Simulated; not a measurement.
Timings for Cu36H: LDA, r²SCAN and more

The system is a supercell of composition Cu36H. A run at the r²SCAN level (37 atoms, 3×3×2 k mesh) finished in 9.8 s, on one NVIDIA H100 GPU and 2 threads of an AMD EPYC 7R13 (Zen 3).

Cell: 37 atoms, edges of 7.701, 7.701 and 10.268 Å, angles of 60°, 11.64 Å³ per atom. Single points with forces, computed with an electronic-structure code. Settings: a 3×3×2 k mesh; no spin polarisation. Each one ran with one NVIDIA H100 GPU and 2 threads of an AMD EPYC 7R13 (Zen 3).

Method  Basis                         Gap (eV)  Largest force (eV/Å)  Wall time
LDA     PAW (an earlier set), 420 eV  none      0.040                 6.9 s
PBEsol  PAW (an earlier set), 420 eV  none      0.021                 7.8 s
r²SCAN  PAW (an earlier set), 500 eV  none      0.033                 9.8 s

No ratio to LDA is drawn for r²SCAN, since the runs differ in settings.

Times are wall-clock times, each measured once on a shared host, where other jobs can slow it. Other jobs may have used the GPU too. The program was a development build of December 2026, and later builds may differ in speed. Results belong to these settings; their convergence is not shown here.
